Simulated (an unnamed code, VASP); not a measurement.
# Ga: results and run times by method

The system is a crystal of composition Ga.

Cell: 1 atom, space group Pm-3m, edges of 2.716 Å, angles of 90°, 20.05 Å³ per atom. Single points with forces and stress, computed with the unnamed code. Settings: no spin polarisation.

| Method | Basis | k mesh | Gap (eV) | Pressure (GPa) | Wall time | Hardware | Notes |
| --- | --- | --- | --- | --- | --- | --- | --- |
| PBE | PAW, 420 eV | 6×6×6 | none | 0.5 | 0.53 s | 1 thread, Arm Neoverse V2 |  |
| r²SCAN | PAW, 500 eV | 10×10×10 | none | −2.7 | 1.7 s | 2 threads, Arm Neoverse V2 | also bands on a path, fields on a grid and band characters |
| HF | PAW, 420 eV | 5×5×5 | none | 5.0 | 5.4 s | 1 × NVIDIA H100 + 2 threads, AMD EPYC 7R13 (Zen 3) | also fields on a grid |
| r²SCAN0 | PAW, 500 eV | 5×5×5 | none | −3.1 | 6.0 s | 1 × NVIDIA H100 + 2 threads, AMD EPYC 7R13 (Zen 3) |  |
| r²SCAN50 | PAW, 500 eV | 5×5×5 | none | −3.4 | 6.2 s | 1 × NVIDIA H100 + 2 threads, AMD EPYC 7R13 (Zen 3) |  |
| r²SCANh | PAW, 500 eV | 5×5×5 | none | −3.0 | 6.2 s | 1 × NVIDIA H100 + 2 threads, AMD EPYC 7R13 (Zen 3) |  |

No ratio to PBE is drawn for the higher levels, since the runs differ in hardware and settings.

The starting cell is the same as above. Relaxations of cell and atoms, computed with VASP 6.6.1. Settings: plane waves to 600 eV with PAW (Ga_d); no spin polarisation.

| Method | k mesh | Relaxed volume (Å³/atom) | Gap (eV) |
| --- | --- | --- | --- |
| RPBE | 10×10×10 | 21.16 | none |
| HF | 5×5×5 | 21.89 | none |
| B3LYP | 5×5×5 | 21.00 | none |

Starting cell: 1 atom, space group Pm-3m, edges of 2.671 Å, angles of 90°, 19.06 Å³ per atom. Relaxation of cell and atoms, run with the unnamed code. Settings: plane waves to 500 eV with PAW; a 16×16×16 k mesh; no spin polarisation. r²SCAN took 15 s on 1 thread of an Arm Neoverse V1. Result: relaxed volume 19.09 Å³/atom, no gap.

Each step of the B3LYP run was launched with `mpirun -np 1 vasp_std > vasp.out`.

Each time is the wall time of a single run on a shared host, where other jobs can slow it. Other jobs may have used the GPU too. The times of the unnamed code are those of a development build of December 2026. The 5×5×5 mesh is coarse, and a denser one would cost more. Results belong to these settings; their convergence is not shown here.
